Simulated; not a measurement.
# C4H4ClFSi: results and run times by method

C4H4ClFSi (SMILES FC1=C[SiH](Cl)C=C1) has 11 atoms, and is taken here as neutral and with spin multiplicity 1. A run at the CCSD(T)/def2-SVP level (126 basis functions) took 26 s, on 2 threads of an Intel Xeon at 2.7 GHz. Every run below took under a minute.

Neighbour distances include: Si–Cl 2.08 Å, Si–C 1.87 to 1.88 Å, C–F 1.33 Å, C–C 1.35 to 1.49 Å. Single points, computed with an electronic-structure code. Hardware for each run: 2 threads of an Intel Xeon at 2.7 GHz.
- MP2 (def2-TZVPP, 295 functions; 15 frozen orbitals): 16 s; energy −1002.98577 hartree, correlation energy −1.16831 hartree
- CCSD(T) (def2-SVP, 126 functions; 15 frozen orbitals): 26 s; energy −1002.25873 hartree, correlation energy −1.00111 hartree

No cost ratio is given, since the runs differ in settings.

Another geometry was used too. Neighbour distances include: Si–Cl 2.01 Å, Si–C 1.88 to 1.89 Å, C–F 1.35 Å, C–C 1.33 to 1.46 Å. Single point, run with an electronic-structure code. Settings: def2-SVP (126 functions); no search from other starts. r²SCAN-D4 took 1.8 s on 2 threads of an Intel Xeon Platinum 8488C (Sapphire Rapids). Result: energy −1003.76619 hartree, HOMO–LUMO gap 3.40 eV.

The CCSD(T)/def2-SVP run was launched with `dft run input.yaml --threads 2 --pin off --max-ram 4350MiB --events-out events.jsonl --progress --plain --runs-dir runs`.

Times are wall-clock times, each measured once on a host shared with other jobs, which makes it rough. The program was a development build of December 2026, and later builds may differ in speed. Unless noted, its times include a search for a lower state from other starts. The results hold for the settings shown, and need not be converged.
